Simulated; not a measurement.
The cost of calculations on C3H4O4S

C3H4O4S (SMILES O=C1CCOS(=O)O1) has 12 atoms, and is taken here as neutral and with spin multiplicity 1. A run at the CCSD(T)/def2-SVP level (136 basis functions) finished in 36 s, on 4 threads of an Arm Neoverse V1. Every run below took under a minute.

Neighbour distances: S–O 1.47 to 1.73 Å, C–O 1.19 to 1.44 Å, C–C 1.51 to 1.54 Å, C–H 1.10 Å. Single points, computed with an electronic-structure code. Each run used 4 threads of an Arm Neoverse V1.

Method   Basis                       Energy (hartree)  Correlation energy (hartree)  Wall time  Notes
MP2      def2-TZVPP (315 functions)  −814.65851        −1.60333                      9.6 s      12 frozen orbitals
CCSD(T)  def2-SVP (136 functions)    −813.72556        −1.34970                      36 s       12 frozen orbitals

No cost ratio is given, since the runs differ in settings.

Another geometry was used too. Neighbour distances: S–O 1.43 to 1.72 Å, C–O 1.19 to 1.42 Å, C–C 1.51 to 1.54 Å, C–H 1.09 to 1.10 Å. Single point, computed with an electronic-structure code. Settings: def2-SVP (136 functions); no search from other starts. r²SCAN-D4 took 2.3 s on 4 threads of an Arm Neoverse V1. Result: energy −815.08737 hartree.

The CCSD(T)/def2-SVP run was launched with:
    dft run input.yaml --threads 4 --pin off --max-ram 7830MiB --events-out events.jsonl --progress --plain --runs-dir runs

Each time is the wall time of a single run on a shared host, where other jobs can slow it. The program was a development build of December 2026, and later builds may differ in speed. Unless noted, its times include a search for a lower state from other starts. The results hold for the settings shown, and need not be converged.
